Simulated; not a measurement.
# How long does CCSD(T) take for SnHCl2F?

SnHCl2F (SMILES [F][SnH]([Cl])[Cl]) has 5 atoms, and is taken here as neutral and with spin multiplicity 1. A run at the CCSD(T)/def2-SVP level (81 basis functions) finished in 19 s, on 1 thread of an Arm Neoverse V1.

Neighbour distances: Sn–Cl 2.29 Å, Sn–F 1.90 Å, Sn–H 1.69 Å. Single points, computed with an electronic-structure code. Settings: def2-SVP (81 functions); core potential. Hardware for each run: 1 thread of an Arm Neoverse V1.

| Method | Energy (hartree) | Correlation energy (hartree) | HOMO–LUMO gap (eV) | Wall time | Notes |
| --- | --- | --- | --- | --- | --- |
| BLYP | −1234.79367 | – | 4.89 | 6.6 s |  |
| PBE | −1234.39429 | – | 5.02 | 6.6 s |  |
| r²SCAN | −1234.85666 | – | 5.63 | 15 s |  |
| HF | −1232.10436 | – | 14.78 | 2.7 s |  |
| B3LYP | −1234.96796 | – | 6.82 | 9.0 s |  |
| PBE0 | −1234.48105 | – | 7.44 | 9.0 s |  |
| ωB97M-V | −1234.75841 | – | 11.82 | 80 s |  |
| B2PLYP | −1234.22998 | – | – | 13 s | 15 frozen orbitals |
| MP2 | −1232.65987 | −0.55551 | – | 3.3 s | 15 frozen orbitals |
| RPA@PBE | −1232.92946 | −0.87714 | – | 11 s | 15 frozen orbitals |
| CCSD(T) | −1232.70397 | −0.59960 | – | 19 s | 15 frozen orbitals |

On like hardware and at like settings, B2PLYP took about 1.9 times as long as PBE, MP2 about 0.50 times and RPA@PBE about 1.7 times. A ratio under one can come from fewer iterations or a quieter host. No ratio to PBE is drawn for CCSD(T), since the runs differ in settings. MP2 gives 93 % of the correlation energy of CCSD(T).

The CCSD(T) run was launched with `dft run job.yaml --threads 1 --pin off --max-ram 2610MiB --events-out events.jsonl --progress --plain --runs-dir runs`.

Times are wall-clock times, each measured once on a shared host, where other jobs can slow it. The program was a development build of December 2026, and later builds may differ in speed. Unless noted, its times include a search for a lower state from other starts. Results belong to these settings; their convergence is not shown here.
